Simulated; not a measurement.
# The cost of calculations on C3FeO3

C3FeO3 has 7 atoms, and is taken here as neutral and with spin multiplicity 1. A run at the MP2/def2-QZVPP level (442 basis functions) finished in 19 s, on one NVIDIA H100 GPU and 1 thread of an AMD EPYC 7R13 (Zen 3). Every run below took under a minute.

Neighbour distances: Fe–C 1.72 to 1.77 Å, C–O 1.15 Å. Single points, computed with an electronic-structure code. Each run used one NVIDIA H100 GPU and 1 thread of an AMD EPYC 7R13 (Zen 3).

| Method | Basis | Energy (hartree) | Correlation energy (hartree) | Wall time | Notes |
| --- | --- | --- | --- | --- | --- |
| PBE | def2-TZVP (231 functions) | −1603.31150 | – | 13 s | unrestricted |
| r²SCAN | def2-TZVP (231 functions) | −1603.69035 | – | 19 s | unrestricted |
| HF | def2-SVP (115 functions) | −1599.98415 | – | 33 s | unrestricted |
| B3LYP | def2-TZVP (231 functions) | −1603.87783 | – | 6.0 s | unrestricted |
| PBE0 | def2-TZVP (231 functions) | −1603.23063 | – | 12 s | unrestricted |
| ωB97M-V | def2-TZVP (231 functions) | −1603.67528 | – | 15 s | unrestricted |
| B2PLYP | def2-TZVP (231 functions) | −1603.36210 | – | 11 s | 15 frozen orbitals; unrestricted |
| MP2 | def2-TZVPP (250 functions) | −1602.21231 | −1.69323 | 8.5 s | 15 frozen orbitals |
| MP2 | def2-QZVPP (442 functions) | −1602.35197 | −1.79424 | 19 s | 15 frozen orbitals |

No ratio to PBE/def2-TZVP is drawn for the higher levels, because of different settings or searches for a lower state. ⟨S²⟩ of the unrestricted determinant reaches 1.68, against 0.00 for a pure spin state.

The MP2/def2-QZVPP run was launched with `dft run in.yaml --threads 1 --pin off --events-out ev --progress --plain --max-ram 24576MiB --backend cuda --devices 0, --max-vram 18GiB`.

Times are wall-clock times, each measured once on a shared host, where other jobs can slow it. Other jobs may have used the GPU too. The program was a development build of December 2026, and later builds may differ in speed. Unless noted, its times include a search for a lower state from other starts. Results belong to these settings; their convergence is not shown here.
